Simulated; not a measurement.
# C2H2SSi at 2 levels of theory: results, times and hardware

C2H2SSi (SMILES [SiH]=C=C[S-]) has 6 atoms, and is taken here with a charge of −1 and with spin multiplicity 2. A run at the r²SCAN-D4/def2-SVPD level (107 basis functions) took 6.6 s, on 2 threads of an Intel Xeon at 2.5 GHz (Skylake/Cascade Lake). Every run below took under ten seconds.

Neighbour distances include: C–S 1.72 Å, Si–C 1.77 Å, C–C 1.34 Å, Si–H 1.52 Å. Single points, computed with an electronic-structure code. Settings: unrestricted. Each run used 2 threads of an Intel Xeon at 2.5 GHz (Skylake/Cascade Lake).

| Method | Basis | Energy (hartree) | Wall time | Notes |
| --- | --- | --- | --- | --- |
| r²SCAN-D4 | def2-SVPD (107 functions) | −764.66508 | 6.6 s | no search from other starts |
| HF | STO-3G (30 functions) | −754.43508 | 2.0 s |  |

No ratio is drawn from the two times, since the runs differ in settings. ⟨S²⟩ of the unrestricted determinant reaches 1.74, against 0.75 for a pure spin state.

The r²SCAN-D4/def2-SVPD run was launched with `dft run input.yaml --threads 2 --pin off --max-ram 4350MiB --events-out events.jsonl --progress --plain --runs-dir runs`.

Each time is the wall time of a single run on a host shared with other jobs, which makes it rough. The program was a development build of December 2026, and later builds may differ in speed. Unless noted, its times include a search for a lower state from other starts. The results hold for the settings shown, and need not be converged.
